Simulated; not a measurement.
# Timings for AlSiH2O: PBE, CCSD(T) and more

AlSiH2O has 5 atoms, and is taken here as neutral and with spin multiplicity 2. A run at the CCSD(T)/def2-TZVPP level (143 basis functions) took 37 s, on 2 threads of an Arm Neoverse V2.

Neighbour distances: Si–O 1.63 Å, Al–O 1.70 Å, Si–H 1.55 Å, Al–H 1.61 Å. Single points, computed with an electronic-structure code. Settings: def2-TZVPP (143 functions); unrestricted. Hardware for each run: 2 threads of an Arm Neoverse V2.
- PBE-D4: 3.2 s; energy −608.02499 hartree
- r²SCAN-D4: 14 s; energy −608.29625 hartree
- B3LYP-D4: 3.7 s; energy −608.44378 hartree
- PBE0-D4: 5.5 s; energy −608.07061 hartree
- ωB97M-V: 12 s; energy −608.33052 hartree
- CCSD(T) (11 frozen orbitals): 37 s; energy −607.37615 hartree, correlation energy −0.43086 hartree

No ratio to PBE-D4 is drawn for the higher levels, because of different settings or searches for a lower state. ⟨S²⟩ of the unrestricted determinant reaches 1.02, against 0.75 for a pure spin state. The T1 diagnostic reaches 0.057, so coupled cluster is less dependable here than usual.

The CCSD(T) run was launched with `dft run in.yaml --threads 2 --pin off --events-out ev --progress --plain --max-ram 4352MiB`.

Each time is the wall time of a single run on a shared host, where other jobs can slow it. The times of the program are those of a development build of December 2026. Unless noted, its times include a search for a lower state from other starts. The results hold for the settings shown, and need not be converged.
